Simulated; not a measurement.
# What HF and r²SCAN cost for GeSiH2OF3

GeSiH2OF3 (SMILES [OH2+][Ge]([F])=[Si](F)F) has 8 atoms, and is taken here with a charge of +1 and with spin multiplicity 1. A run at the r²SCAN-D4/def2-SVP level (116 basis functions) took 1.2 s, on 2 threads of an Intel Xeon 6975P-C (Granite Rapids). Every run below took under ten seconds.

Neighbour distances include: Ge–Si 2.79 Å, Ge–F 1.77 Å, Ge–O 2.22 Å, Si–F 1.58 to 1.62 Å. Single points, run with an electronic-structure code. Each one ran with 2 threads of an Intel Xeon 6975P-C (Granite Rapids).
- r²SCAN-D4 (def2-SVP, 116 functions; no search from other starts): 1.2 s; energy −2741.46362 hartree, HOMO–LUMO gap 3.83 eV
- HF (STO-3G, 49 functions): 0.20 s; energy −2706.31575 hartree

No cost ratio is given, since the runs differ in settings.

The r²SCAN-D4/def2-SVP run was launched with `dft run input.yaml --threads 2 --pin off --max-ram 4350MiB --events-out events.jsonl --progress --plain --runs-dir runs`.

Times are wall-clock times, each measured once on a host shared with other jobs, which makes it rough. The program was a development build of December 2026, and later builds may differ in speed. Unless noted, its times include a search for a lower state from other starts. Results belong to these settings; their convergence is not shown here.
